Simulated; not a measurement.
# Ta3RhN4 at 2 levels of theory: results, times and hardware

The system is a crystal of composition Ta3RhN4. A run at the r²SCAN level (8 atoms, 8×8×8 k mesh) finished in 22 s, on 1 thread of an Arm Neoverse V1. Every run below took under a minute.

Cell: 8 atoms, space group Pm-3m, edges of 4.409 Å, angles of 90°, 10.71 Å³ per atom. Single points with forces and stress, computed with an electronic-structure code. Settings: no spin polarisation. Each run used 1 thread of an Arm Neoverse V1.

| Method | Basis | k mesh | Gap (eV) | Pressure (GPa) | Wall time |
| --- | --- | --- | --- | --- | --- |
| PBE | PAW, 420 eV | 6×6×6 | none | 0.1 | 4.7 s |
| r²SCAN | PAW, 500 eV | 8×8×8 | none | −4.8 | 22 s |

No cost ratio is given, since the runs differ in settings.

The r²SCAN run was launched with `dft run input.yaml --threads 1 --pin off --max-ram 2560MiB --backend cpu --events-out ev --progress --plain --runs-dir out`.

Times are wall-clock times, each measured once on a shared host, where other jobs can slow it. The times of the program are those of a development build of December 2026. The results hold for the settings shown, and need not be converged.
